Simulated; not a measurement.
What PBEsol and r²SCAN cost for CrTe2

The system is a crystal of composition CrTe2. A run at the r²SCAN level (6 atoms, 6×6×2 k mesh) finished in 36 s, on 1 thread of an Intel Xeon Platinum 8488C (Sapphire Rapids). Every run below took under five minutes.

Starting cell: 6 atoms, space group P6_3/mmc, edges of 3.371, 3.371 and 13.564 Å, angles of 90°, 90° and 120°, 22.24 Å³ per atom. Relaxation of cell and atoms, computed with an electronic-structure code. Settings: plane waves to 420 eV with PAW; a 12×12×4 k mesh; no spin polarisation. PBEsol took 2.2 min on 1 thread of an Arm Neoverse V1. Result: relaxed volume 23.15 Å³/atom, gap 0.49 eV.

Another cell: 6 atoms, space group P6_3/mmc, edges of 3.478, 3.478 and 14.381 Å, angles of 90°, 90° and 120°, 25.11 Å³ per atom. Single point with forces, stress and populations, run with an electronic-structure code. Settings: plane waves to 500 eV with PAW; a 6×6×2 k mesh; spin-polarised. r²SCAN took 36 s on 1 thread of an Intel Xeon Platinum 8488C (Sapphire Rapids). Result: no gap, pressure 6.1 GPa, largest force 0.200 eV/Å, net moment 4.23 μB.

The r²SCAN run was launched with:
    dft run input.yaml --threads 1 --pin off --max-ram 2560MiB --backend cpu --events-out ev --progress --plain --runs-dir out

Each time is the wall time of a single run on a host shared with other jobs, which makes it rough. The program was a development build of December 2026, and later builds may differ in speed. Gaps are read on the k mesh, which can miss the band edges. Some runs may not have reached the lowest state. The results hold for the settings shown, and need not be converged.
